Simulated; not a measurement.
# C4H4F2Si at 3 levels of theory: results, times and hardware

C4H4F2Si (SMILES FC1=CC=C[SiH]1F) has 11 atoms, and is taken here as neutral and with spin multiplicity 1. A run at the CCSD(T)/def2-SVP level (122 basis functions) took 24 s, on 2 threads of an Arm Neoverse V1. Every run below took under a minute.

Neighbour distances include: Si–F 1.63 Å, Si–C 1.86 to 1.90 Å, C–F 1.33 Å, C–C 1.35 to 1.48 Å. Single points, computed with an electronic-structure code. Hardware for each run: 2 threads of an Arm Neoverse V1.
- MP2 (def2-TZVPP, 284 functions; 11 frozen orbitals): 12 s; energy −643.01635 hartree, correlation energy −1.22914 hartree
- CCSD(T) (def2-SVP, 122 functions; 11 frozen orbitals): 24 s; energy −642.29824 hartree, correlation energy −1.04479 hartree

No cost ratio is given, since the runs differ in settings.

Another geometry was used too. Neighbour distances include: Si–F 1.61 Å, Si–C 1.88 to 1.90 Å, C–F 1.35 Å, C–C 1.34 to 1.46 Å. Single point, computed with an electronic-structure code. Settings: def2-SVP (122 functions); no search from other starts. r²SCAN-D4 took 2.6 s on 2 threads of an Arm Neoverse V1. Result: energy −643.45405 hartree, HOMO–LUMO gap 3.04 eV.

The CCSD(T)/def2-SVP run was launched with `dft run input.yaml --threads 2 --pin off --max-ram 5220MiB --events-out events.jsonl --progress --plain --runs-dir runs`.

Times are wall-clock times, each measured once on a shared host, where other jobs can slow it. The times of the program are those of a development build of December 2026. Unless noted, its times include a search for a lower state from other starts. The results hold for the settings shown, and need not be converged.
